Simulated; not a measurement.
# How long does r²SCAN take for GaSi2H4O?

GaSi2H4O (SMILES [Ga]<-[O]1[SiH2][SiH2]1) has 8 atoms, and is taken here as neutral and with spin multiplicity 2. A run at the r²SCAN-D4/def2-SVP level (102 basis functions) took 3.6 s, on 2 threads of an Arm Neoverse V2. Every run below took under ten seconds.

Neighbour distances: Ga–O 1.81 Å, Si–Si 2.29 Å, Si–O 1.79 to 1.96 Å, Si–H 1.48 to 1.50 Å. Single points, run with an electronic-structure code. Settings: unrestricted. Each one ran with 2 threads of an Arm Neoverse V2.
- r²SCAN-D4 (def2-SVP, 102 functions; no search from other starts): 3.6 s; energy −2580.85704 hartree
- HF (STO-3G, 45 functions): 5.7 s; energy −2548.28265 hartree

No cost ratio is given, since the runs differ in settings. ⟨S²⟩ of the unrestricted determinant reaches 1.80, against 0.75 for a pure spin state.

The r²SCAN-D4/def2-SVP run was launched with `dft run input.yaml --threads 2 --pin off --max-ram 4350MiB --events-out events.jsonl --progress --plain --runs-dir runs`.

Times are wall-clock times, each measured once on a host shared with other jobs, which makes it rough. The program was a development build of December 2026, and later builds may differ in speed. Unless noted, its times include a search for a lower state from other starts. Results belong to these settings; their convergence is not shown here.
